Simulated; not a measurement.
# The cost of calculations on C5H9FO2

C5H9FO2 (SMILES COC1COC(F)C1) has 17 atoms, and is taken here as neutral and with spin multiplicity 1. A run at the CCSD(T)/def2-SVP level (157 basis functions) took 5.8 min, on 2 threads of an AMD EPYC (Zen 3). Every run below took under ten minutes.

Neighbour distances: C–F 1.39 Å, C–O 1.38 to 1.43 Å, C–C 1.52 to 1.54 Å, C–H 1.10 to 1.11 Å. Single points, computed with an electronic-structure code. Each run used 2 threads of an AMD EPYC (Zen 3).

| Method | Basis | Energy (hartree) | Correlation energy (hartree) | Wall time | Notes |
| --- | --- | --- | --- | --- | --- |
| MP2 | def2-TZVPP (374 functions) | −445.46148 | −1.55762 | 90 s | 8 frozen orbitals |
| CCSD(T) | def2-SVP (157 functions) | −444.72007 | −1.33736 | 5.8 min | 8 frozen orbitals |

No cost ratio is given, since the runs differ in settings.

Another geometry was used too. Neighbour distances: C–F 1.39 Å, C–O 1.37 to 1.42 Å, C–C 1.53 to 1.55 Å, C–H 1.09 to 1.10 Å. Single point, run with an electronic-structure code. Settings: def2-SVP (157 functions); no search from other starts. r²SCAN-D4 took 9.3 s on 2 threads of an AMD EPYC (Zen 3). Result: energy −445.64581 hartree, HOMO–LUMO gap 7.49 eV.

The CCSD(T)/def2-SVP run was launched with `dft run input.yaml --threads 2 --pin off --max-ram 5220MiB --events-out events.jsonl --progress --plain --runs-dir runs`.

Each time is the wall time of a single run on a shared host, where other jobs can slow it. The program was a development build of December 2026, and later builds may differ in speed. Unless noted, its times include a search for a lower state from other starts. The results hold for the settings shown, and need not be converged.
